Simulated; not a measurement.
# The cost of calculations on C3H6BeLi

C3H6BeLi has 11 atoms, and is taken here as neutral and with spin multiplicity 2. A run at the CCSD(T)/def2-SVP level (90 basis functions) took 25 s, on 2 threads of an Arm Neoverse V1. Every run below took under a minute.

Neighbour distances include: C–C 1.40 to 1.50 Å, Be–C 1.66 Å, Li–C 2.09 to 2.16 Å, Li–Be 2.64 Å. Single points, run with an electronic-structure code. Settings: unrestricted. Hardware for each run: 2 threads of an Arm Neoverse V1.

| Method | Basis | Energy (hartree) | Correlation energy (hartree) | Wall time | Notes |
| --- | --- | --- | --- | --- | --- |
| MP2 | def2-TZVPP (215 functions) | −139.78503 | −0.61418 | 12 s | 3 frozen orbitals |
| CCSD(T) | def2-SVP (90 functions) | −139.54028 | −0.52054 | 25 s | 3 frozen orbitals |

No cost ratio is given, since the runs differ in settings.

Another geometry was used too. Neighbour distances include: C–C 1.34 to 1.49 Å, Be–C 1.74 Å, Li–C 2.25 to 2.55 Å, Li–Be 2.22 Å. Single point, computed with an electronic-structure code. Settings: def2-SVP (90 functions); unrestricted; no search from other starts. r²SCAN-D4 took 3.6 s on 2 threads of an Arm Neoverse V1. Result: energy −139.92645 hartree.

The CCSD(T)/def2-SVP run was launched with `dft run input.yaml --threads 2 --pin off --max-ram 4350MiB --events-out events.jsonl --progress --plain --runs-dir runs`.

Each time is the wall time of a single run on a shared host, where other jobs can slow it. The times of the program are those of a development build of December 2026. Unless noted, its times include a search for a lower state from other starts. Results belong to these settings; their convergence is not shown here.
